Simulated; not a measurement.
Timings for GeP2F2: MP2 and CCSD(T)

GeP2F2 has 5 atoms, and is taken here as neutral and with spin multiplicity 1. A run at the CCSD(T)/def2-SVP level (96 basis functions) finished in 27 s, on 1 thread of an AMD EPYC (Zen 3). Every run below took under a minute.

Neighbour distances: Ge–P 2.53 Å, Ge–F 1.75 to 2.19 Å, P–P 1.99 Å, P–F 1.79 Å. Single points, run with an electronic-structure code. Each one ran with 1 thread of an AMD EPYC (Zen 3).

Method   Basis                       Energy (hartree)  Correlation energy (hartree)  Wall time  Notes
MP2      def2-TZVPP (194 functions)  −2956.88304       −1.01620                      23 s       21 frozen orbitals
CCSD(T)  def2-SVP (96 functions)     −2955.95631       −0.85267                      27 s       21 frozen orbitals

No ratio is drawn from the two times, since the runs differ in settings.

The CCSD(T)/def2-SVP run was launched with:
    dft run input.yaml --threads 1 --pin off --max-ram 2610MiB --events-out events.jsonl --progress --plain --runs-dir runs

Each time is the wall time of a single run on a shared host, where other jobs can slow it. The program was a development build of December 2026, and later builds may differ in speed. Unless noted, its times include a search for a lower state from other starts. The results hold for the settings shown, and need not be converged.
